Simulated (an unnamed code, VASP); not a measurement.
# B11SiCP11: results and run times by method

The system is an interface cell of composition B11SiCP11. A run at the HSE06 level (24 atoms, 4×3×1 k mesh) took 15 min in VASP, with 4 MPI ranks on an Intel Xeon Platinum 8375C (Ice Lake).

Cell: 24 atoms, edges of 3.196, 4.520 and 19.146 Å, angles of 90°. Single points with forces and stress, computed with VASP 6.6.1. Settings: plane waves to 520 eV with PAW (B, C, P, Si); no spin polarisation.

| Method | k mesh | Gap (eV) | Largest force (eV/Å) | Wall time | Hardware | Notes |
| --- | --- | --- | --- | --- | --- | --- |
| PBEsol | 6×4×1 | 1.10 | 0.021 | 4.3 min | 1 MPI rank, Intel Xeon Platinum 8375C (Ice Lake) | also fields on a grid |
| HSE06 | 4×3×1 | 1.93 | 0.199 | 15 min | 4 MPI ranks, Intel Xeon Platinum 8375C (Ice Lake) | PRECFOCK = Fast |

No cost ratio is given, since the runs differ in hardware and settings. The time of HSE06 includes a first step with PBE, which took 45 s.

The cell is the same as above. Single point with forces, populations and analysis of states, run with the unnamed code. Settings: plane waves to 420 eV with PAW; a 4×3×1 k mesh; no spin polarisation. HSE06 result: gap 1.93 eV, largest force 0.182 eV/Å.

Each step of the HSE06 (VASP) run was launched with `mpirun -np 4 vasp_std > vasp.out`.

Times are wall-clock times, each measured once on a shared host, where other jobs can slow it. Gaps lie between the cell's highest filled and lowest empty level on the k mesh. Results belong to these settings; their convergence is not shown here.
